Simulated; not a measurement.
# The cost of calculations on Ga4H12O12

Ga4H12O12 has 28 atoms, and is taken here with a charge of +1 and with spin multiplicity 2. A run at the PBE0-D4/def2-TZVP level (636 basis functions) needed 17 s, on one NVIDIA H100 GPU and 2 threads of an AMD EPYC 7R13 (Zen 3).

Neighbour distances: Ga–Ga 2.92 to 3.01 Å, Ga–O 1.78 to 2.10 Å, O–H 0.96 to 1.00 Å. Single points, computed with an electronic-structure code. Settings: def2-TZVP (636 functions); unrestricted; no search from other starts; density fitting. Hardware for each run: one NVIDIA H100 GPU and 2 threads of an AMD EPYC 7R13 (Zen 3).

| Method | Energy (hartree) | Wall time | Notes |
| --- | --- | --- | --- |
| PBE-D4 | −8607.88994 | 14 s | started from an earlier run |
| BHLYP-D4 | −8609.44334 | 13 s | started from an earlier run |
| PBE0-D4 | −8608.00531 | 17 s |  |

No ratio to PBE-D4 is drawn for BHLYP-D4 or PBE0-D4, because of different settings or a start from an earlier run.

The PBE0-D4 run was launched with `dft run in.yaml --threads 2 --pin off --events-out ev --progress --plain --max-ram 32768MiB --backend cuda --devices 0, --max-vram 18GiB`.

Each time is the wall time of a single run on a shared host, where other jobs can slow it. Other jobs may have used the GPU too. The program was a development build of December 2026, and later builds may differ in speed. The results hold for the settings shown, and need not be converged.
